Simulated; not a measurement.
# What PBE and CCSD(T) cost for Li4Te2

Li4Te2 has 6 atoms, and is taken here with a charge of +1 and with spin multiplicity 2. A run at the CCSD(T)/def2-SVP level (88 basis functions) finished in 7.0 s, on 4 threads of an AMD EPYC 9B45 (Zen 5), building on an earlier run.

Neighbour distances: Li–Te 2.50 to 2.66 Å. Single points, computed with an electronic-structure code. Settings: unrestricted; no search from other starts; core potential; started from an earlier run. Hardware for each run: 4 threads of an AMD EPYC 9B45 (Zen 5).

| Method | Basis | Energy (hartree) | Correlation energy (hartree) | Wall time | Notes |
| --- | --- | --- | --- | --- | --- |
| PBE-D4 | def2-TZVP (156 functions) | −566.02365 | – | 1.3 s | also forces |
| revPBE-D4 | def2-TZVP (156 functions) | −566.22065 | – | 1.1 s |  |
| r²SCAN-D4 | def2-TZVP (156 functions) | −566.32876 | – | 1.9 s |  |
| LC-ωPBE | def2-TZVP (156 functions) | −566.14495 | – | 2.3 s |  |
| PBE0-D4 | def2-TZVP (156 functions) | −566.08537 | – | 1.8 s |  |
| CCSD(T) | def2-SVP (88 functions) | −564.09818 | −0.26487 | 7.0 s | 8 frozen orbitals |

No ratio to PBE-D4/def2-TZVP is drawn for the higher levels, since the runs differ in settings.

The CCSD(T)/def2-SVP run was launched with `dft run in.yaml --threads 4 --pin off --events-out ev --progress --plain --max-ram 3916MiB`.

Each time is the wall time of a single run on a shared host, where other jobs can slow it. The program was a development build of December 2026, and later builds may differ in speed. The results hold for the settings shown, and need not be converged.
